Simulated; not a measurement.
# How long does CCSD(T) take for NaAlH2O2?

NaAlH2O2 has 6 atoms, and is taken here as neutral and with spin multiplicity 1. A run at the CCSD(T)/def2-TZVPP level (164 basis functions) took 39 s, on 2 threads of an Arm Neoverse V1.

Neighbour distances include: Al–O 1.70 Å, Na–O 2.40 Å, O–O 1.58 Å, Al–H 1.55 Å. Single points, run with an electronic-structure code. Settings: def2-TZVPP (164 functions). Each run used 2 threads of an Arm Neoverse V1.

| Method | Energy (hartree) | Correlation energy (hartree) | HOMO–LUMO gap (eV) | Wall time | Notes |
| --- | --- | --- | --- | --- | --- |
| PBE-D4 | −555.95116 | – | – | 6.0 s |  |
| r²SCAN-D4 | −556.22337 | – | – | 11 s |  |
| B3LYP-D4 | −556.39905 | – | – | 4.2 s |  |
| PBE0-D4 | −555.96998 | – | 1.74 | 2.4 s |  |
| ωB97M-V | −556.27763 | – | – | 9.0 s |  |
| CCSD(T) | −555.41072 | −0.78824 | – | 39 s | 8 frozen orbitals |

With matching settings and hardware, r²SCAN-D4 took about 1.7 times as long as PBE-D4, ωB97M-V about 1.5 times and CCSD(T) about 6.5 times.

The CCSD(T) run was launched with `dft run in.yaml --threads 2 --pin off --events-out ev --progress --plain --max-ram 4352MiB`.

Times are wall-clock times, each measured once on a shared host, where other jobs can slow it. The times of the program are those of a development build of December 2026. Unless noted, its times include a search for a lower state from other starts. The results hold for the settings shown, and need not be converged.
